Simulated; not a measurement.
# Timings for CH3LiSi: PBE, CCSD(T) and more

CH3LiSi (SMILES [Li][CH]=[SiH2]) has 6 atoms, and is taken here as neutral and with spin multiplicity 1. A run at the CCSD(T)/def2-TZVPP level (134 basis functions) finished in 5.5 s, on 2 threads of an Arm Neoverse V2. Every run below took under ten seconds.

Neighbour distances: Si–C 1.70 Å, Li–C 1.91 Å, Si–H 1.49 Å, C–H 1.09 Å. Single points, computed with an electronic-structure code. Settings: def2-TZVPP (134 functions). Hardware for each run: 2 threads of an Arm Neoverse V2.
- PBE-D4: 0.90 s; energy −336.64383 hartree
- r²SCAN-D4: 2.0 s; energy −336.81289 hartree
- B3LYP-D4: 1.2 s; energy −336.90964 hartree
- PBE0-D4: 1.3 s; energy −336.67738 hartree, HOMO–LUMO gap 4.30 eV
- ωB97M-V: 4.2 s; energy −336.81536 hartree
- CCSD(T) (6 frozen orbitals): 5.5 s; energy −336.31761 hartree, correlation energy −0.38239 hartree

At the same numerical settings on the same kind of machine, ωB97M-V took about 2.1 times as long as r²SCAN-D4, and CCSD(T) about 2.8 times.

The CCSD(T) run was launched with `dft run in.yaml --threads 2 --pin off --events-out ev --progress --plain --max-ram 4352MiB`.

Each time is the wall time of a single run on a host shared with other jobs, which makes it rough. The program was a development build of December 2026, and later builds may differ in speed. Unless noted, its times include a search for a lower state from other starts. Results belong to these settings; their convergence is not shown here.
